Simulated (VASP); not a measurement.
# RbSbS3: results and run times by method

The system is a crystal of composition RbSbS3. A relaxation of cell and atoms at the r²SCAN level (5 atoms, 4×4×4 k mesh) took 12 min in VASP, with 1 MPI rank on an AMD EPYC (Zen 5).

Starting cell: 5 atoms, space group Pm-3m, edges of 5.379 Å, angles of 90°, 31.13 Å³ per atom. Relaxation of cell and atoms, computed with VASP 6.6.1. Settings: plane waves to 600 eV with PAW (Rb_sv, S, Sb); an 8×8×8 k mesh; no spin polarisation. PBE took 3.2 min with 1 MPI rank on an Intel Xeon Platinum 8559C (Emerald Rapids). Result: relaxed volume 30.71 Å³/atom, no gap.

Starting cell: 5 atoms, space group Pm-3m, edges of 4.460 Å, angles of 90°, 17.74 Å³ per atom. Relaxation of cell and atoms, run with VASP 6.6.1. Settings: plane waves to 550 eV with PAW (Rb_sv, S, Sb); a 4×4×4 k mesh; no spin polarisation. r²SCAN took 12 min with 1 MPI rank on an AMD EPYC (Zen 5). Result: relaxed volume 26.29 Å³/atom, no gap.

The time of r²SCAN includes a first relaxation with PBE, which took 52 s.

Each step of the r²SCAN run was launched with `mpirun -np 1 vasp_std > vasp.out`.

Each time is the wall time of a single run on a shared host, where other jobs can slow it. The results hold for the settings shown, and need not be converged.
